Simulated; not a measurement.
# How long does MP2 take for C7H18Sn?

C7H18Sn has 26 atoms, and is taken here as neutral and with spin multiplicity 1. A run at the MP2/def2-TZVP level (375 basis functions) needed 17 s, on 6 threads of an AMD EPYC 7R43 (Zen 3), building on an earlier run.

Neighbour distances: Sn–C 2.17 to 2.18 Å, C–C 1.53 Å, C–H 1.10 Å. Single points, run with an electronic-structure code. Settings: no search from other starts. Each one ran with 6 threads of an AMD EPYC 7R43 (Zen 3).

| Method | Basis | Energy (hartree) | Correlation energy (hartree) | HOMO–LUMO gap (eV) | Dipole (D) | Wall time | Notes |
| --- | --- | --- | --- | --- | --- | --- | --- |
| PBE-D4 | def2-TZVP (375 functions) | −491.58395 | – | 5.65 | – | 7.0 s | core potential; started from an earlier run |
| r²SCAN-D4 | def2-TZVP (375 functions) | −491.88050 | – | 6.38 | 0.24 | 15 s | core potential; started from an earlier run; also forces |
| HF | STO-3G (80 functions) | −6235.70209 | – | 19.21 | – | 1.2 s |  |
| PBE0-D4 | def2-TZVP (375 functions) | −491.64942 | – | 7.61 | – | 14 s | core potential; started from an earlier run |
| ωB97M-V | def2-TZVP (375 functions) | −491.74586 | – | 11.21 | – | 28 s | core potential; started from an earlier run |
| PBE-QIDH | def2-TZVP (375 functions) | −491.38650 | – | – | – | 23 s | 11 frozen orbitals; core potential; started from an earlier run |
| MP2 | def2-TZVP (375 functions) | −490.52827 | −1.54196 | – | – | 17 s | 11 frozen orbitals; core potential; started from an earlier run |

No ratio to PBE-D4/def2-TZVP is drawn for the higher levels, because of different settings or a start from an earlier run.

The MP2/def2-TZVP run was launched with `dft run in.yaml --threads 6 --pin off --events-out ev --progress --plain --max-ram 7833MiB`.

Times are wall-clock times, each measured once on a shared host, where other jobs can slow it. The times of the program are those of a development build of December 2026. The results hold for the settings shown, and need not be converged.
